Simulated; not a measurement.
# Timings for RuPt3: PBE and r²SCAN

The system is a crystal of composition RuPt3. A run at the r²SCAN level (4 atoms, 12×12×12 k mesh) took 47 s, on 1 thread of an Intel Xeon Platinum 8259CL (Cascade Lake). Every run below took under five minutes.

Starting cell: 4 atoms, space group I4/mmm, edges of 4.813 Å, angles of 131.9°, 131.9° and 70.4°, 15.14 Å³ per atom. Relaxation of cell and atoms, run with an electronic-structure code. Further output: fields on a grid. Settings: plane waves to 420 eV with PAW; a 12×12×12 k mesh; no spin polarisation. PBE took 97 s on 1 thread of an Intel Xeon Platinum 8259CL (Cascade Lake). Result: relaxed volume 15.13 Å³/atom, no gap.

Another cell: 4 atoms, space group I4/mmm, edges of 4.813 Å, angles of 131.9°, 131.9° and 70.4°, 15.13 Å³ per atom. Single point with forces and stress, run with an electronic-structure code. Settings: plane waves to 500 eV with PAW; a 12×12×12 k mesh; no spin polarisation. r²SCAN took 47 s on 1 thread of an Intel Xeon Platinum 8259CL (Cascade Lake). Result: no gap, pressure −5.9 GPa.

The r²SCAN run was launched with `dft run input.yaml --threads 1 --pin off --max-ram 2560MiB --backend cpu --events-out ev --progress --plain --runs-dir out`.

Each time is the wall time of a single run on a shared host, where other jobs can slow it. The times of the program are those of a development build of December 2026. Results belong to these settings; their convergence is not shown here.
